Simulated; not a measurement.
# InAlSiH4S: results and run times by method

InAlSiH4S has 8 atoms, and is taken here as neutral and with spin multiplicity 1. A run at the r²SCAN-D4/def2-SVP level (100 basis functions) needed 2.3 s, on 2 threads of an Arm Neoverse V2. Every run below took under ten seconds.

Neighbour distances include: In–S 2.51 Å, Si–S 2.42 Å, Al–S 2.25 Å, Al–Si 2.44 Å. Single points, computed with an electronic-structure code. Each run used 2 threads of an Arm Neoverse V2.
- r²SCAN-D4 (def2-SVP, 100 functions; no search from other starts; core potential): 2.3 s; energy −1122.40539 hartree, HOMO–LUMO gap 3.34 eV
- HF (STO-3G, 58 functions): 0.50 s; energy −6602.99141 hartree

No ratio is drawn from the two times, since the runs differ in settings.

The r²SCAN-D4/def2-SVP run was launched with `dft run input.yaml --threads 2 --pin off --max-ram 4350MiB --events-out events.jsonl --progress --plain --runs-dir runs`.

Each time is the wall time of a single run on a shared host, where other jobs can slow it. The times of the program are those of a development build of December 2026. Unless noted, its times include a search for a lower state from other starts. Results belong to these settings; their convergence is not shown here.
